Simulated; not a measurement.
# How long does CCSD(T) take for Si2H4OF2?

Si2H4OF2 has 9 atoms, and is taken here with a charge of +1 and with spin multiplicity 2. A run at the CCSD(T)/def2-TZVPP level (233 basis functions) took 7.5 s, on one NVIDIA H100 GPU and 2 threads of an AMD EPYC 7R13 (Zen 3). Every run below took under a minute.

Neighbour distances include: Si–Si 2.33 Å, Si–F 1.59 Å, Si–O 1.62 Å, Si–H 1.48 to 1.49 Å. Single points, computed with an electronic-structure code. Settings: unrestricted.

| Method | Basis | Energy (hartree) | Correlation energy (hartree) | Wall time | Hardware | Notes |
| --- | --- | --- | --- | --- | --- | --- |
| PBE-D4 | def2-TZVPP (233 functions) | −855.66494 | – | 20 s | 2 threads, AMD EPYC 7R13 (Zen 3) |  |
| r²SCAN-D4 | def2-TZVPP (233 functions) | −856.06161 | – | 28 s | 2 threads, AMD EPYC 7R13 (Zen 3) |  |
| B3LYP-D4 | def2-TZVPP (233 functions) | −856.27744 | – | 18 s | 2 threads, AMD EPYC 7R13 (Zen 3) |  |
| PBE0-D4 | def2-TZVPP (233 functions) | −855.71141 | – | 17 s | 2 threads, AMD EPYC 7R13 (Zen 3) |  |
| ωB97M-V | def2-TZVPP (233 functions) | −856.10341 | – | 34 s | 2 threads, AMD EPYC 7R13 (Zen 3) |  |
| B2PLYP | def2-TZVPP (233 functions) | −855.83143 | – | 20 s | 2 threads, AMD EPYC 7R13 (Zen 3) | 13 frozen orbitals |
| MP2 | def2-QZVPP (431 functions) | −854.95947 | −1.03936 | 8.0 s | 1 × NVIDIA H100 + 2 threads, AMD EPYC 7R13 (Zen 3) | 13 frozen orbitals |
| CCSD(T) | def2-TZVPP (233 functions) | −854.90333 | −1.01599 | 7.5 s | 1 × NVIDIA H100 + 2 threads, AMD EPYC 7R13 (Zen 3) | 13 frozen orbitals |

No ratio to PBE-D4/def2-TZVPP is drawn for the higher levels, because of different hardware or settings or searches for a lower state.

The CCSD(T)/def2-TZVPP run was launched with `dft run in.yaml --threads 2 --pin off --events-out ev --progress --plain --max-ram 22528MiB --backend cuda --devices 0, --max-vram 18GiB`.

Times are wall-clock times, each measured once on a host shared with other jobs, which makes it rough. Other jobs may have used the GPU too. The program was a development build of December 2026, and later builds may differ in speed. Unless noted, its times include a search for a lower state from other starts. Results belong to these settings; their convergence is not shown here.
